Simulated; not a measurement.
# CH3OS: results and run times by method

CH3OS has 6 atoms, and is taken here with a charge of +1 and with spin multiplicity 1. A run at the CCSD(T)/def2-TZVPP level (146 basis functions) finished in 12 s, on 2 threads of an Intel Xeon Platinum 8259CL (Cascade Lake). Every run below took under a minute.

Neighbour distances include: C–S 1.66 Å, C–O 1.28 Å, S–H 1.35 Å, O–H 0.97 Å. Single points, computed with an electronic-structure code. Settings: def2-TZVPP (146 functions). Hardware for each run: 2 threads of an Intel Xeon Platinum 8259CL (Cascade Lake).

| Method | Energy (hartree) | Correlation energy (hartree) | HOMO–LUMO gap (eV) | Wall time | Notes |
| --- | --- | --- | --- | --- | --- |
| PBE-D4 | −512.79025 | – | – | 1.3 s |  |
| r²SCAN-D4 | −512.99743 | – | – | 2.2 s |  |
| B3LYP-D4 | −513.10711 | – | – | 1.6 s |  |
| PBE0-D4 | −512.81953 | – | 6.58 | 1.6 s |  |
| ωB97M-V | −513.01925 | – | – | 4.2 s |  |
| CCSD(T) | −512.39577 | −0.60899 | – | 12 s | 7 frozen orbitals |

On like hardware and at like settings, r²SCAN-D4 took about 1.7 times as long as PBE-D4, ωB97M-V about 3.2 times and CCSD(T) about 9.2 times.

The CCSD(T) run was launched with `dft run in.yaml --threads 2 --pin off --events-out ev --progress --plain --max-ram 4352MiB`.

Times are wall-clock times, each measured once on a shared host, where other jobs can slow it. The times of the program are those of a development build of December 2026. Unless noted, its times include a search for a lower state from other starts. Results belong to these settings; their convergence is not shown here.
